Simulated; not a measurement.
# BH2SOF at 2 levels of theory: results, times and hardware

BH2SOF has 6 atoms, and is taken here as neutral and with spin multiplicity 1. A geometry optimisation at the PBE0-D4/def2-SVP level (70 basis functions) finished in 16 s, on 1 thread of an Intel Xeon at 2.7 GHz. Every run below took under a minute.

Neighbour distances at the start include: S–O 1.67 Å, B–F 1.33 Å, B–O 1.32 Å, S–H 1.35 Å. Geometry optimisations, run with an electronic-structure code. Settings: def2-SVP (70 functions).
- PBE-D4: 25 s on 1 thread of an Intel Xeon at 2.5 GHz (Skylake/Cascade Lake); energy −598.71403 hartree, dipole 1.10 D
- PBE0-D4: 16 s on 1 thread of an Intel Xeon at 2.7 GHz; energy −598.74824 hartree, dipole 1.06 D

No cost ratio is given, since the runs differ in hardware.

The PBE0-D4 run was launched with `dft run input.yaml --threads 1 --pin off --max-ram 2048MiB --backend cpu --events-out ev --progress --plain --runs-dir out`.

Each time is the wall time of a single run on a host shared with other jobs, which makes it rough. The times of the program are those of a development build of December 2026. Unless noted, its times include a search for a lower state from other starts. The results hold for the settings shown, and need not be converged.
